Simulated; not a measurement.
# How long does r²SCAN50 take for C3H7B?

C3H7B (SMILES BC=CC) has 11 atoms, and is taken here as neutral and with spin multiplicity 3, which need not be its ground state. A run at the r²SCAN50-D4/6-31G* level (70 basis functions) finished in 25 s, on 2 threads of an Arm Neoverse V2. Every run below took under a minute.

Neighbour distances: C–C 1.34 to 1.49 Å, B–C 1.53 Å, C–H 1.08 to 1.09 Å, B–H 1.17 Å. Single point, run with an electronic-structure code. Settings: def2-SVP (91 functions); unrestricted; no search from other starts. r²SCAN-D4 took 2.0 s on 2 threads of an Intel Xeon Platinum 8259CL (Cascade Lake). Result: energy −143.01119 hartree.

Another geometry was used too. Neighbour distances: C–C 1.33 to 1.64 Å, B–C 1.55 Å, C–H 0.97 to 1.17 Å, B–H 1.08 to 1.20 Å. The geometry need not be a minimum. Single point with forces, run with an electronic-structure code. Settings: 6-31G* (70 functions); unrestricted. r²SCAN50-D4 took 25 s on 2 threads of an Arm Neoverse V2. Result: energy −143.04366 hartree, dipole 2.81 D.

The r²SCAN50-D4/6-31G* run was launched with `dft run in.yaml --threads 2 --pin off --events-out ev --progress --plain --max-ram 4352MiB`.

Times are wall-clock times, each measured once on a host shared with other jobs, which makes it rough. The program was a development build of December 2026, and later builds may differ in speed. Unless noted, its times include a search for a lower state from other starts. The results hold for the settings shown, and need not be converged.
